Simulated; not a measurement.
# How long does r²SCAN take for C2H6In?

C2H6In (SMILES C[CH]=[In-3].[H+].[H+]) has 9 atoms, and is taken here with a charge of −1 and with spin multiplicity 1. A run at the r²SCAN-D4/def2-SVPD level (120 basis functions) needed 1.8 s, on 2 threads of an Arm Neoverse V2. Every run below took under ten seconds.

Neighbour distances: In–C 2.33 Å, C–C 1.50 Å, C–H 1.09 to 1.12 Å. No bond of normal length joins C2H4In, H and H, which come within 1.98 Å. Single points, computed with an electronic-structure code. Each one ran with 2 threads of an Arm Neoverse V2.
- r²SCAN-D4 (def2-SVPD, 120 functions; no search from other starts; core potential): 1.8 s; energy −269.78408 hartree
- HF (STO-3G, 43 functions): 0.24 s; energy −5760.73344 hartree

No ratio is drawn from the two times, since the runs differ in settings.

The r²SCAN-D4/def2-SVPD run was launched with `dft run input.yaml --threads 2 --pin off --max-ram 4350MiB --events-out events.jsonl --progress --plain --runs-dir runs`.

Each time is the wall time of a single run on a shared host, where other jobs can slow it. The program was a development build of December 2026, and later builds may differ in speed. Unless noted, its times include a search for a lower state from other starts. Results belong to these settings; their convergence is not shown here.
